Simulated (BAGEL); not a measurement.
# C3H6Al at 3 levels of theory: results, times and hardware

C3H6Al (SMILES [AlH3-][C]1=CC1) has 10 atoms, and is taken here with a charge of −1 and with spin multiplicity 1. A run at the B3LYP/cc-pVDZ level (90 basis functions) finished in 9.9 s in BAGEL, on 1 thread of an Arm Neoverse V1. Every run below took under a minute.

Neighbour distances: Al–C 2.03 Å, C–C 1.31 to 1.55 Å, Al–H 1.61 to 1.62 Å, C–H 1.07 to 1.09 Å. Single points, computed with BAGEL 1.2.2. Settings: cc-pVDZ (90 functions); density fitting with qzvpp-jkfit. Each one ran with 1 thread of an Arm Neoverse V1.
- HF: 1.4 s; energy −358.93670 hartree, HOMO–LUMO gap 12.93 eV
- B3LYP: 9.9 s; energy −360.32253 hartree, HOMO–LUMO gap 6.43 eV
- PBE0: 9.0 s; energy −360.03406 hartree, HOMO–LUMO gap 6.83 eV

No ratio to HF is drawn for B3LYP or PBE0, because of a very short run.

The B3LYP run was launched with `BAGEL_NUM_THREADS=1 BAGEL input.json > input.out`.

Each time is the wall time of a single run on a host shared with other jobs, which makes it rough. Results belong to these settings; their convergence is not shown here.
